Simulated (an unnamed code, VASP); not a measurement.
# Cu2SiTe3: results and run times by method

The system is a crystal of composition Cu2SiTe3. A relaxation of cell and atoms at the r²SCAN+rVV10 level (6 atoms, 6×6×6 k mesh) needed 2.1 min in the unnamed code, on 2 threads of an Arm Neoverse V1.

Starting cell: 6 atoms, space group P6/mmm, edges of 6.558, 6.558 and 3.782 Å, angles of 90°, 90° and 120°, 23.48 Å³ per atom. Relaxation of cell and atoms, run with the unnamed code. Settings: plane waves to 500 eV with PAW; a 6×6×6 k mesh; no spin polarisation. r²SCAN+rVV10 took 2.1 min on 2 threads of an Arm Neoverse V1. Result: relaxed volume 24.36 Å³/atom, no gap.

Starting cell: 6 atoms, space group P6/mmm, edges of 6.881, 6.881 and 3.797 Å, angles of 90°, 90° and 120°, 25.95 Å³ per atom. Relaxation of cell and atoms, computed with VASP 6.6.1. Settings: plane waves to 600 eV with PAW (Cu, Si, Te); a 6×6×6 k mesh; no spin polarisation; PBEsol. Result: relaxed volume 23.49 Å³/atom, no gap.

The r²SCAN+rVV10 run was launched with `dft run input.yaml --threads 2 --pin off --max-ram 2211MiB --backend cpu --events-out ev --progress --plain --runs-dir out`.

Each time is the wall time of a single run on a host shared with other jobs, which makes it rough. The times of the unnamed code are those of a development build of December 2026. Results belong to these settings; their convergence is not shown here.
